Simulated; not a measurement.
# What HF and r²SCAN cost for CH6BGaS

CH6BGaS (SMILES [BH3-][Ga+][S]C) has 10 atoms, and is taken here as neutral and with spin multiplicity 1. A run at the r²SCAN-D4/def2-SVP level (108 basis functions) took 3.6 s, on 2 threads of an Arm Neoverse N1. Every run below took under ten seconds.

Neighbour distances include: Ga–S 2.34 Å, Ga–B 2.23 Å, C–S 1.84 Å, C–H 1.08 to 1.09 Å. Single points, computed with an electronic-structure code. Hardware for each run: 2 threads of an Arm Neoverse N1.

| Method | Basis | Energy (hartree) | Wall time | Notes |
| --- | --- | --- | --- | --- |
| r²SCAN-D4 | def2-SVP (108 functions) | −2389.10851 | 3.6 s | no search from other starts |
| HF | STO-3G (43 functions) | −2359.27495 | 1.0 s |  |

No ratio is drawn from the two times, since the runs differ in settings.

The r²SCAN-D4/def2-SVP run was launched with `dft run input.yaml --threads 2 --pin off --max-ram 4350MiB --events-out events.jsonl --progress --plain --runs-dir runs`.

Each time is the wall time of a single run on a host shared with other jobs, which makes it rough. The program was a development build of December 2026, and later builds may differ in speed. Unless noted, its times include a search for a lower state from other starts. The results hold for the settings shown, and need not be converged.
